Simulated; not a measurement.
# The cost of calculations on PdCu2

PdCu2 has 3 atoms, and is taken here with a charge of +1 and with spin multiplicity 2. A run at the RPA@HSE06/def2-mTZVP level (99 basis functions) needed 3.5 s, on 4 threads of an Intel Xeon at 2.6 GHz. Every run below took under a minute.

Neighbour distances: Pd–Cu 2.44 Å, Cu–Cu 2.39 Å. Single points, computed with an electronic-structure code. Settings: unrestricted; no search from other starts; core potential. Each run used 4 threads of an Intel Xeon at 2.6 GHz.
- PBE-D4 (def2-TZVP, 130 functions; started from an earlier run): 11 s; energy −3408.26314 hartree
- r²SCAN-D4 (def2-TZVP, 130 functions; started from an earlier run): 12 s; energy −3408.73417 hartree
- PBE0-D4 (def2-TZVP, 130 functions; started from an earlier run): 6.5 s; energy −3408.22394 hartree
- RPA@HSE06 (def2-mTZVP, 99 functions; 10 frozen orbitals): 3.5 s; energy −3406.04571 hartree, correlation energy −1.38183 hartree

No ratio to PBE-D4/def2-TZVP is drawn for r²SCAN-D4/def2-TZVP, PBE0-D4/def2-TZVP or RPA@HSE06/def2-mTZVP, because of different settings or a start from an earlier run.

The RPA@HSE06/def2-mTZVP run was launched with `dft run in.yaml --threads 4 --pin off --events-out ev --progress --plain --max-ram 3916MiB`.

Times are wall-clock times, each measured once on a shared host, where other jobs can slow it. The program was a development build of December 2026, and later builds may differ in speed. The results hold for the settings shown, and need not be converged.
